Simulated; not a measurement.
# CHAlCuP at 2 levels of theory: results, times and hardware

CHAlCuP has 5 atoms, and is taken here as neutral and with spin multiplicity 1. A run at the r²SCAN-D4/def2-SVP level (86 basis functions) took 2.1 s, on 2 threads of an Arm Neoverse V1. Every run below took under ten seconds.

Neighbour distances: Cu–C 1.92 Å, C–P 1.61 Å, Al–C 2.01 Å, Cu–H 1.50 Å. Single points, computed with an electronic-structure code. Each one ran with 2 threads of an Arm Neoverse V1.
- r²SCAN-D4 (def2-SVP, 86 functions; no search from other starts): 2.1 s; energy −2262.39749 hartree
- HF (STO-3G, 42 functions): 1.4 s; energy −2234.09275 hartree

No cost ratio is given, since the runs differ in settings.

The r²SCAN-D4/def2-SVP run was launched with `dft run input.yaml --threads 2 --pin off --max-ram 4350MiB --events-out events.jsonl --progress --plain --runs-dir runs`.

Times are wall-clock times, each measured once on a shared host, where other jobs can slow it. The times of the program are those of a development build of December 2026. Unless noted, its times include a search for a lower state from other starts. Results belong to these settings; their convergence is not shown here.
